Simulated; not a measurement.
# Co16O2: results and run times by method

The system is a slab of composition Co16O2. A run at the r²SCAN level (18 atoms, 6×6×1 k mesh) finished in 35 s, on one NVIDIA H100 GPU and 2 threads of an AMD EPYC 7R13 (Zen 3). Every run below took under a minute.

Cell: 18 atoms, edges of 5.020, 5.020 and 22.607 Å, angles of 90°, 90° and 60°. Single points with forces, run with an electronic-structure code. Settings: a 6×6×1 k mesh; spin-polarised. Hardware for each run: one NVIDIA H100 GPU and 2 threads of an AMD EPYC 7R13 (Zen 3).

| Method | Basis | Gap (eV) | Largest force (eV/Å) | Net moment (μB) | Wall time |
| --- | --- | --- | --- | --- | --- |
| PBE | PAW, 420 eV | none | 0.641 | 26.42 | 18 s |
| RPBE | PAW, 420 eV | none | 0.670 | 26.62 | 10 s |
| r²SCAN | PAW, 500 eV | none | – | 28.56 | 35 s |

No ratio to PBE is drawn for r²SCAN, since the runs differ in settings. The forces show that the atoms are well away from equilibrium.

Times are wall-clock times, each measured once on a host shared with other jobs, which makes it rough. Other jobs may have used the GPU too. The times of the program are those of a development build of December 2026. Results belong to these settings; their convergence is not shown here.
